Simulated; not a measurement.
# C2HLiS: results and run times by method

C2HLiS has 5 atoms, and is taken here as neutral and with spin multiplicity 1. A run at the r²SCAN-D4/def2-SVP level (60 basis functions) took 0.88 s, on 2 threads of an Arm Neoverse V2. Every run below took under ten seconds.

Neighbour distances include: C–S 1.69 Å, Li–S 2.17 Å, C–C 1.21 Å, Li–C 2.28 Å. Single points, computed with an electronic-structure code. Each one ran with 2 threads of an Arm Neoverse V2.

| Method | Basis | Energy (hartree) | Wall time | Notes |
| --- | --- | --- | --- | --- |
| r²SCAN-D4 | def2-SVP (60 functions) | −482.23384 | 0.88 s | no search from other starts |
| HF | STO-3G (25 functions) | −475.85544 | 0.10 s |  |

No ratio is drawn from the two times, since the runs differ in settings.

The r²SCAN-D4/def2-SVP run was launched with `dft run input.yaml --threads 2 --pin off --max-ram 4350MiB --events-out events.jsonl --progress --plain --runs-dir runs`.

Times are wall-clock times, each measured once on a shared host, where other jobs can slow it. The program was a development build of December 2026, and later builds may differ in speed. Unless noted, its times include a search for a lower state from other starts. The results hold for the settings shown, and need not be converged.
